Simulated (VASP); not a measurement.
# Timings for C3N4: PBEsol and r²SCAN

The system is a periodic cell of composition C3N4. A run at the r²SCAN level (28 atoms, 5×5×4 k mesh) finished in 13 min in VASP, on one NVIDIA H100 GPU and 2 MPI ranks on an AMD EPYC 7R13 (Zen 3).

Cell: 28 atoms, space group Cmcm, edges of 7.133, 7.133 and 7.138 Å, angles of 90°, 90° and 120°, 11.23 Å³ per atom. Single points with forces, stress and field gradients, computed with VASP 6.6.1. Settings: plane waves to 520 eV with PAW (C, N); a 5×5×4 k mesh; no spin polarisation.

| Method | Gap (eV) | Pressure (GPa) | Largest force (eV/Å) | Wall time | Hardware |
| --- | --- | --- | --- | --- | --- |
| PBEsol | 1.18 | −2.5 | 0.181 | 9.2 min | 1 × NVIDIA H100 + 1 MPI rank, AMD EPYC 7R13 (Zen 3) |
| r²SCAN | 1.67 | −3.5 | 0.258 | 13 min | 1 × NVIDIA H100 + 2 MPI ranks, AMD EPYC 7R13 (Zen 3) |

No cost ratio is given, since the runs differ in hardware and settings. From PBEsol to r²SCAN the gap goes from 1.18 to 1.67 eV. The time of r²SCAN includes a first step with PBE, which took 6.1 min. A busy host probably lengthened the run of r²SCAN.

Each step of the r²SCAN run was launched with `mpirun -np 2 vasp_std > vasp.out`.

Each time is the wall time of a single run on a shared host, where other jobs can slow it. Other jobs may have used the GPU too. Gaps are read on the k mesh, which can miss the band edges. The results hold for the settings shown, and need not be converged.
